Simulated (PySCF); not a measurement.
The cost of calculations on C2DyN2S2

C2DyN2S2 has 7 atoms, and is taken here with a charge of +1 and with spin multiplicity 1. A run at the CAM-B3LYP level (125 basis functions) took 6.6 s in PySCF, on 2 threads of an AMD EPYC 9R45 (Zen 5), building on an earlier run. Every run below took under ten seconds.

Neighbour distances: Dy–N 2.09 Å, Dy–C 3.32 Å, C–S 1.57 Å, C–N 1.23 Å. Single points with forces, computed with PySCF 2.14.0. Settings: Dy lcecp-1-SVP with ECP55, N def2-SVP, C def2-SVP, S def2-SVP (125 functions); density fitting; 9 f electrons in the core, outside the multiplicity; started from an earlier run. Hardware for each run: 2 threads of an AMD EPYC 9R45 (Zen 5).

Method     Energy (hartree)  HOMO–LUMO gap (eV)  Wall time
PBE        −1018.11566       2.05                5.4 s
M06-L      −1018.65271       3.03                7.4 s
CAM-B3LYP  −1018.52431       5.43                6.6 s
TPSSh      −1018.68667       2.93                6.8 s

No ratio to PBE is drawn for M06-L, CAM-B3LYP or TPSSh, because of a start from an earlier run.

The CAM-B3LYP run was launched with:
    OMP_NUM_THREADS=2 python run.py

Each time is the wall time of a single run on a host shared with other jobs, which makes it rough. Results belong to these settings; their convergence is not shown here.
